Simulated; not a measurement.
# K3WRu: results and run times by method

The system is a crystal of composition K3WRu. A run at the r²SCAN level (5 atoms, 6×6×8 k mesh) needed 3.9 min, on 1 thread of an Intel Xeon 6975P-C (Granite Rapids).

Starting cell: 5 atoms, space group C2/m, edges of 6.500, 6.500 and 4.651 Å, angles of 102.8°, 102.8° and 58.8°, 32.52 Å³ per atom. Relaxation of cell and atoms, computed with an electronic-structure code. Settings: plane waves to 420 eV with PAW; a 4×4×4 k mesh; no spin polarisation. PBE took 35 s on 1 thread of an Intel Xeon 6975P-C (Granite Rapids). Result: relaxed volume 38.16 Å³/atom, no gap.

Another cell: 5 atoms, space group Immm, edges of 7.402, 7.402 and 4.641 Å, angles of 108.3°, 108.3° and 52°, 37.57 Å³ per atom. Single point with forces, stress and populations, computed with an electronic-structure code. Settings: plane waves to 500 eV with PAW; a 6×6×8 k mesh; spin-polarised. r²SCAN took 3.9 min on 1 thread of an Intel Xeon 6975P-C (Granite Rapids). Result: no gap, pressure −0.6 GPa, largest force 0.021 eV/Å, net moment 1.59 μB.

The r²SCAN run was launched with `dft run input.yaml --threads 1 --pin off --max-ram 2560MiB --backend cpu --events-out ev --progress --plain --runs-dir out`.

Each time is the wall time of a single run on a host shared with other jobs, which makes it rough. The program was a development build of December 2026, and later builds may differ in speed. With spin, its times can include a search for a lower state. Some runs may not have reached the lowest state. Results belong to these settings; their convergence is not shown here.
